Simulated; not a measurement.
How long does r²SCAN take for C4H9NSeSi?

C4H9NSeSi (SMILES N#CCCC[Se][SiH3]) has 16 atoms, and is taken here as neutral and with spin multiplicity 1. A run at the r²SCAN-D4/def2-SVP level (165 basis functions) finished in 2.5 s, on 4 threads of an Arm Neoverse V1. Every run below took under ten seconds.

Neighbour distances include: Si–Se 2.28 Å, C–Se 1.98 Å, C–N 1.14 Å, C–C 1.44 to 1.54 Å. Single points, run with an electronic-structure code. Hardware for each run: 4 threads of an Arm Neoverse V1.

Method     Basis                     Energy (hartree)  Wall time  Notes
r²SCAN-D4  def2-SVP (165 functions)  −2902.93566       2.5 s      no search from other starts
HF         STO-3G (61 functions)     −2867.78827       0.34 s

No cost ratio is given, since the runs differ in settings.

The r²SCAN-D4/def2-SVP run was launched with:
    dft run input.yaml --threads 4 --pin off --max-ram 7830MiB --events-out events.jsonl --progress --plain --runs-dir runs

Each time is the wall time of a single run on a shared host, where other jobs can slow it. The program was a development build of December 2026, and later builds may differ in speed. Unless noted, its times include a search for a lower state from other starts. Results belong to these settings; their convergence is not shown here.
